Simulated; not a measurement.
VH2O3F: results and run times by method

VH2O3F has 7 atoms, and is taken here with a charge of +1 and with spin multiplicity 2. A run at the MP2/cc-pVDZ level (109 basis functions) finished in 2.1 min, on 1 thread of an Arm Neoverse V2.

Neighbour distances: V–F 1.73 Å, V–O 1.55 to 1.75 Å, O–H 0.96 Å. Single points, run with an electronic-structure code. Settings: unrestricted. Hardware for each run: 1 thread of an Arm Neoverse V2.

Method  Basis                    Energy (hartree)  Correlation energy (hartree)  Wall time  Notes
SVWN5   cc-pVDZ (109 functions)  −1266.21059       –                             41 s
HF      cc-pVDZ (109 functions)  −1267.77055       –                             99 s
B3LYP   6-31G* (100 functions)   −1270.40291       –                             47 s
MP2     cc-pVDZ (109 functions)  −1268.80385       −1.03330                      2.1 min    9 frozen orbitals

No ratio to SVWN5/cc-pVDZ is drawn for B3LYP/6-31G* or MP2/cc-pVDZ, because of different settings or searches for a lower state. ⟨S²⟩ of the unrestricted determinant reaches 2.15, against 0.75 for a pure spin state.

The MP2/cc-pVDZ run was launched with:
    dft run molecule.yaml --threads 1 --pin off --max-ram 2610MiB --events-out events.jsonl --progress --plain --runs-dir runs

Times are wall-clock times, each measured once on a host shared with other jobs, which makes it rough. The times of the program are those of a development build of December 2026. Unless noted, its times include a search for a lower state from other starts. The results hold for the settings shown, and need not be converged.
